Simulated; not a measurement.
# ZnSi2NH6Cl at 3 levels of theory: results, times and hardware

ZnSi2NH6Cl (SMILES [SiH3][N]([SiH3])[Zn][Cl]) has 11 atoms, and is taken here as neutral and with spin multiplicity 3, which need not be its ground state. A run at the CCSD(T)/def2-SVP level (129 basis functions) took 2.5 min, on 2 threads of an Arm Neoverse V2. Every run below took under five minutes.

Neighbour distances: Zn–Cl 2.32 Å, Zn–N 2.07 Å, Si–N 1.77 Å, Si–H 1.49 to 1.50 Å. Single points, computed with an electronic-structure code. Settings: unrestricted. Hardware for each run: 2 threads of an Arm Neoverse V2.

| Method | Basis | Energy (hartree) | Correlation energy (hartree) | Wall time | Notes |
| --- | --- | --- | --- | --- | --- |
| MP2 | def2-TZVPP (305 functions) | −2874.63615 | −1.43540 | 43 s | 21 frozen orbitals |
| CCSD(T) | def2-SVP (129 functions) | −2873.42161 | −0.89706 | 2.5 min | 21 frozen orbitals |

No ratio is drawn from the two times, since the runs differ in settings.

Another geometry was used too. Neighbour distances: Zn–Cl 2.10 Å, Zn–N 1.83 Å, Si–N 1.74 Å, Si–H 1.50 Å. Single point, run with an electronic-structure code. Settings: def2-SVPD (177 functions); unrestricted. PBE0 took 20 s on 2 threads of an Arm Neoverse V2. Result: energy −2875.55858 hartree.

The CCSD(T)/def2-SVP run was launched with `dft run input.yaml --threads 2 --pin off --max-ram 6090MiB --events-out events.jsonl --progress --plain --runs-dir runs`.

Times are wall-clock times, each measured once on a host shared with other jobs, which makes it rough. The program was a development build of December 2026, and later builds may differ in speed. Unless noted, its times include a search for a lower state from other starts. The results hold for the settings shown, and need not be converged.
